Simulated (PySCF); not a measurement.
# C6H9N: results and run times by method

C6H9N (SMILES C=CC=NCC=C) has 16 atoms, and is taken here as neutral and with spin multiplicity 1. A TDDFT calculation at the PBE0/def2-SVPD level (212 basis functions) took 30 s in PySCF, on 1 thread of an Arm Neoverse V2. Every run below took under a minute.

Neighbour distances: C–N 1.26 to 1.44 Å, C–C 1.32 to 1.50 Å, C–H 1.08 to 1.10 Å. TDDFT calculations with polarisability, run with PySCF 2.14.0 (with in-house routines). Settings: density fitting. Each one ran with 1 thread of an Arm Neoverse V2.

| Method | Basis | Lowest singlet excitation (eV) | HOMO–LUMO gap (eV) | Wall time | Notes |
| --- | --- | --- | --- | --- | --- |
| OPBE | Sadlej pVTZ (249 functions) | 3.46 | 3.23 | 54 s | 3 singlets and 5 triplets |
| PBE0 | def2-SVPD (212 functions) | 3.95 | 5.58 | 30 s | 6 singlets and 2 triplets |

No cost ratio is given, since the runs differ in settings.

Times are wall-clock times, each measured once on a host shared with other jobs, which makes it rough. Results belong to these settings; their convergence is not shown here.
